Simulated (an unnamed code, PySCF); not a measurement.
# InI at 15 levels of theory: results, times and hardware

InI (SMILES [In][I]) has 2 atoms, and is taken here as neutral and with spin multiplicity 3, which need not be its ground state. A run at the full CI/STO-3G level (54 basis functions) needed 3.9 s in the unnamed code, on 1 thread of an Arm Neoverse V1.

Neighbour distances: In–I 2.79 Å. Single points, computed with the unnamed code. Settings: STO-3G (54 functions); unrestricted. Each one ran with 1 thread of an Arm Neoverse V1.

| Method | Energy (hartree) | Correlation energy (hartree) | Wall time | Notes |
| --- | --- | --- | --- | --- |
| PBE | −12536.37960 | – | 16 s |  |
| revPBE | −12536.91546 | – | 10 s |  |
| r²SCAN | −12537.98876 | – | 23 s |  |
| HF | −12533.54598 | – | 2.0 s |  |
| B3LYP | −12537.60574 | – | 8.1 s |  |
| BHLYP | −12538.00302 | – | 6.0 s |  |
| HSE06 | −12537.11284 | – | 9.3 s |  |
| B2PLYP | −12536.65892 | – | 6.9 s | 36 frozen orbitals |
| MP2 | −12533.55461 | −0.00864 | 2.6 s | 36 frozen orbitals |
| RPA@PBE | −12533.57295 | −0.06181 | 22 s | 36 frozen orbitals |
| CCSD(T) | −12533.55980 | −0.01382 | 3.3 s | 36 frozen orbitals |
| CCSDT | −12533.55999 | −0.01401 | 7.8 s | 36 frozen orbitals |
| CCSDT(Q) | −12533.56000 | −0.01402 | 14 s | 36 frozen orbitals |
| full CI | −12533.55997 | – | 3.9 s | 36 frozen orbitals |

No ratio to PBE is drawn for the higher levels, because of different settings or searches for a lower state. CCSDT(Q) lies 0.20 millihartree below CCSD(T).

The geometry is the same as above. Single points, computed with PySCF 2.14.0. Settings: def2-TZVP (100 functions); unrestricted; core potential. Each run used 1 thread of an Arm Neoverse V1.

| Method | Energy (hartree) | Dipole (D) | Notes |
| --- | --- | --- | --- |
| PBE | −487.80580 | 1.01 |  |
| r²SCAN | −488.00246 | 1.40 |  |
| PBE0 | −487.83009 | 1.38 |  |
| B2PLYP | −487.43341 | – | 8 frozen orbitals |

The full CI/STO-3G run was launched with `dft run in.yaml --threads 1 --pin off --max-ram 2610MiB --events-out events.jsonl --progress --plain --runs-dir runs`.

Times are wall-clock times, each measured once on a shared host, where other jobs can slow it. The unnamed code was a development build of December 2026, and later builds may differ in speed. Unless noted, its times include a search for a lower state from other starts. Results belong to these settings; their convergence is not shown here.
